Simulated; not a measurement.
What PBE and CCSD(T) cost for CH7ClMgSi

CH7ClMgSi has 11 atoms, and is taken here as neutral and with spin multiplicity 1. A run at the CCSD(T)/def2-TZVPP level (245 basis functions) took 2.8 min, on 4 threads of an Intel Xeon at 2.5 GHz. Every run below took under five minutes.

Neighbour distances: Mg–Cl 2.21 Å, Mg–C 2.07 Å, Si–H 1.48 to 1.51 Å, C–H 1.09 Å. No bond of normal length joins CH3ClMg and SiH4, which come within 2.20 Å. Single points, computed with an electronic-structure code. Each run used 4 threads of an Intel Xeon at 2.5 GHz.

Method     Basis                       Energy (hartree)  Correlation energy (hartree)  HOMO–LUMO gap (eV)  Wall time  Notes
BLYP-D4    def2-TZVPP (245 functions)  −992.15972        –                             –                   3.3 s
PBE-D4     def2-TZVPP (245 functions)  −991.64947        –                             –                   3.2 s
B97M-V     def2-TZVPP (245 functions)  −991.94672        –                             –                   11 s
r²SCAN-D4  def2-TZVPP (245 functions)  −992.06975        –                             –                   4.8 s
HF         STO-3G (39 functions)       −978.87973        –                             –                   0.30 s
B3LYP-D4   def2-TZVPP (245 functions)  −992.26338        –                             –                   4.8 s
PBE0-D4    def2-TZVPP (245 functions)  −991.74825        –                             6.55                5.5 s
ωB97M-V    def2-TZVPP (245 functions)  −992.08210        –                             –                   14 s
B2PLYP     def2-TZVPP (245 functions)  −991.81981        –                             –                   10 s       12 frozen orbitals
MP2        def2-QZVPP (470 functions)  −990.92085        −0.80406                      –                   35 s       12 frozen orbitals
RPA@PBE    def2-TZVPP (245 functions)  −991.28894        −1.25220                      –                   9.0 s      12 frozen orbitals
CCSD(T)    def2-TZVPP (245 functions)  −990.89384        −0.81034                      –                   2.8 min    12 frozen orbitals

On like hardware and at like settings, B2PLYP/def2-TZVPP took about 3.2 times as long as PBE-D4/def2-TZVPP, RPA@PBE/def2-TZVPP about 2.8 times and CCSD(T)/def2-TZVPP about 53 times. No ratio to PBE-D4/def2-TZVPP is drawn for MP2/def2-QZVPP, since the runs differ in settings.

The CCSD(T)/def2-TZVPP run was launched with:
    dft run in.yaml --threads 4 --pin off --events-out ev --progress --plain --max-ram 9574MiB

Times are wall-clock times, each measured once on a host shared with other jobs, which makes it rough. The times of the program are those of a development build of December 2026. Unless noted, its times include a search for a lower state from other starts. The results hold for the settings shown, and need not be converged.
